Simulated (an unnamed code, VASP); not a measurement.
# The cost of calculations on K2Sb3

The system is a crystal of composition K2Sb3. A run at the HSE06 level (10 atoms, 2×2×2 k mesh) needed 18 min in VASP, with 1 MPI rank on an Intel Xeon Platinum 8559C (Emerald Rapids).

Starting cell: 10 atoms, space group Fmmm, edges of 7.169, 7.169 and 9.253 Å, angles of 68.5°, 68.5° and 93.2°, 40.19 Å³ per atom. Relaxation of cell and atoms, computed with the unnamed code. Further output: DOS, Bader charges, populations and fields on a grid. Settings: plane waves to 420 eV with PAW; a 4×4×4 k mesh; no spin polarisation; started from an earlier run; PBE. Result: relaxed volume 39.83 Å³/atom, gap 0.02 eV.

The cell is the same as at the start above. Single point with forces, stress and fields on a grid, computed with VASP 6.6.1. Settings: plane waves to 400 eV with PAW (K_sv, Sb); a 2×2×2 k mesh; no spin polarisation. HSE06 (PRECFOCK = Fast) took 18 min with 1 MPI rank on an Intel Xeon Platinum 8559C (Emerald Rapids). Result: gap 0.87 eV, pressure 19.7 GPa, largest force 11.696 eV/Å.

The forces show that the atoms are well away from equilibrium. The time of HSE06 includes a first step with PBE, which took 55 s.

Each step of the HSE06 run was launched with `mpirun -np 1 vasp_std > vasp.out`.

Each time is the wall time of a single run on a host shared with other jobs, which makes it rough. The unnamed code was a development build of December 2026. Gaps are read on the k mesh, which can miss the band edges. The results hold for the settings shown, and need not be converged.
